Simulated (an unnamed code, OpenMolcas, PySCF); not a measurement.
# Timings for C5H7N: PBE, CCSD(T) and more

C5H7N (SMILES Cn1cccc1) has 13 atoms, and is taken here as neutral and with spin multiplicity 1. A run at the CCSD(T)/def2-TZVPP level (284 basis functions) took 4.8 min in the unnamed code, on 4 threads of an Arm Neoverse V2.

Neighbour distances: C–N 1.36 to 1.44 Å, C–C 1.37 to 1.41 Å, C–H 1.08 to 1.09 Å. Single points, computed with the unnamed code. Each one ran with 4 threads of an Arm Neoverse V2.

| Method | Basis | Energy (hartree) | Correlation energy (hartree) | HOMO–LUMO gap (eV) | Dipole (D) | Wall time | Notes |
| --- | --- | --- | --- | --- | --- | --- | --- |
| LDA | def2-TZVPP (284 functions) | −247.32583 | – | 5.00 | – | 1.4 s |  |
| revPBE-D4 | def2-TZVPP (284 functions) | −249.53839 | – | 5.02 | – | 2.4 s |  |
| B97M-V | def2-TZVPP (284 functions) | −249.57112 | – | 5.36 | – | 10 s |  |
| r²SCAN-D4 | def2-TZVPP (284 functions) | −249.42758 | – | 5.40 | 2.16 | 5.5 s | also forces |
| HSE06-D4 | def2-TZVPP (284 functions) | −249.26854 | – | 6.17 | – | 3.3 s |  |
| PBE0-D4 | def2-TZVPP (284 functions) | −249.28343 | – | 6.95 | – | 3.0 s |  |
| r²SCANh-D4 | def2-TZVPP (284 functions) | −249.41631 | – | 6.12 | – | 6.0 s |  |
| PBE-QIDH | def2-TZVPP (284 functions) | −249.23426 | – | – | – | 7.0 s | 6 frozen orbitals |
| MP2 | def2-QZVPP (552 functions) | −249.03043 | −1.08539 | – | – | 36 s | 6 frozen orbitals |
| RPA@PBE | def2-TZVPP (284 functions) | −249.50537 | −1.62336 | – | – | 7.0 s | 6 frozen orbitals |
| CCSD(T) | def2-TZVPP (284 functions) | −249.03158 | −1.09767 | – | – | 4.8 min | 6 frozen orbitals |

With matching settings and hardware, PBE-QIDH/def2-TZVPP took about 5.0 times as long as LDA/def2-TZVPP, RPA@PBE/def2-TZVPP about 5.0 times and CCSD(T)/def2-TZVPP about 210 times. No ratio to LDA/def2-TZVPP is drawn for r²SCAN-D4/def2-TZVPP or MP2/def2-QZVPP, since the runs differ in settings.

Another geometry was used too. Neighbour distances: C–N 1.37 to 1.44 Å, C–C 1.38 to 1.42 Å, C–H 1.09 to 1.10 Å. NMR calculations, run with PySCF 2.14.0 (with in-house routines). Settings: pcSseg-1 (137 functions); density fitting. Each run used 1 thread of an Arm Neoverse V1.

| Method | Mean C shielding (ppm) | Mean H shielding (ppm) | HOMO–LUMO gap (eV) |
| --- | --- | --- | --- |
| PBE | 79.4 | 26.12 | 5.02 |
| WP04 | 68.8 | 26.63 | 5.95 |

Another geometry was used too. Neighbour distances: C–N 1.36 to 1.43 Å, C–C 1.37 to 1.41 Å, C–H 1.07 to 1.10 Å. Single points, run with OpenMolcas 26.06. Settings: DKH2.

| Method | Basis | Energy (hartree) | Correlation energy (hartree) | HOMO–LUMO gap (eV) | Dipole (D) | Hardware | Notes |
| --- | --- | --- | --- | --- | --- | --- | --- |
| N12 | ANO-XS-VDZ (68 functions) | −249.50108 | – | 5.21 | 2.25 | 1 thread, Arm Neoverse V1 |  |
| MP2 | ANO-XS-VDZP (119 functions) | −248.78622 | −0.83783 | – | – | 1 thread, Intel Xeon 6975P-C (Granite Rapids) | 6 frozen orbitals |

The CCSD(T)/def2-TZVPP run was launched with `dft run in.yaml --threads 4 --pin off --events-out ev --progress --plain --max-ram 10444MiB`.

Each time is the wall time of a single run on a shared host, where other jobs can slow it. The unnamed code was a development build of December 2026, and later builds may differ in speed. Unless noted, its times include a search for a lower state from other starts. The results hold for the settings shown, and need not be converged.
